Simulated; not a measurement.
# What PBEsol and HSE06 cost for HfGa63O96

The system is a supercell of composition HfGa63O96 with a charge of +1 per cell. A run at the HSE06 level (160 atoms, 1×1×1 shifted k mesh) finished in 2.0 min, on one NVIDIA GB200 GPU and 8 threads of an Arm Neoverse V2.

Cell: 160 atoms, edges of 12.277, 12.189 and 11.621 Å, angles of 90°, 103.7° and 90°, 10.56 Å³ per atom. Single point with forces, populations and analysis of states, run with an electronic-structure code. Settings: plane waves to 420 eV with PAW; a 1×1×1 shifted k mesh; no spin polarisation; symmetry off. HSE06 took 2.0 min on one NVIDIA GB200 GPU and 8 threads of an Arm Neoverse V2. Result: gap 4.93 eV, largest force 0.190 eV/Å.

Starting cell: 160 atoms, edges of 12.277, 12.189 and 11.621 Å, angles of 90°, 103.7° and 90°, 10.56 Å³ per atom. Its atoms' positions may differ from those above. Relaxation of the atoms, run with an electronic-structure code. Further output: populations. Settings: plane waves to 420 eV with PAW; a 1×1×1 shifted k mesh; no spin polarisation; symmetry off. PBEsol took 12 s on one NVIDIA GB200 GPU and 8 threads of an Arm Neoverse V2. Result: gap 3.06 eV.

The HSE06 run was launched with `dft run in.yaml --threads 8 --pin off --max-ram 118750MiB --runs-dir r --events-out ev --progress --plain --backend cuda --devices 0, --max-vram 170GiB`.

Times are wall-clock times, each measured once on a host shared with other jobs, which makes it rough. Other jobs may have used the GPU too. The program was a development build of December 2026, and later builds may differ in speed. Gaps lie between the cell's highest filled and lowest empty level on the k mesh. Results belong to these settings; their convergence is not shown here.
